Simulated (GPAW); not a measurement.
# How long does TPSS take for Li3Pd2?

The system is a slab of composition Li3Pd2. A run at the TPSS level (5 atoms, 11×11×1 k mesh) took 2.9 min in GPAW, on 1 thread of an Arm Neoverse V2.

Cell: 5 atoms, edges of 2.767, 2.767 and 23.298 Å, angles of 90°, 90° and 120°. Single points with forces, computed with GPAW 26.7.0. Settings: plane waves to 600 eV with PAW; an 11×11×1 k mesh; no spin polarisation. Each run used 1 thread of an Arm Neoverse V2.

| Method | Gap (eV) | Largest force (eV/Å) | Wall time |
| --- | --- | --- | --- |
| PBE | none | 0.318 | 44 s |
| TPSS | none | 0.269 | 2.9 min |

No ratio is drawn from the two times, since the runs differ in settings.

The TPSS run was launched with `OMP_NUM_THREADS=1 python run.py`.

Times are wall-clock times, each measured once on a shared host, where other jobs can slow it. The results hold for the settings shown, and need not be converged.
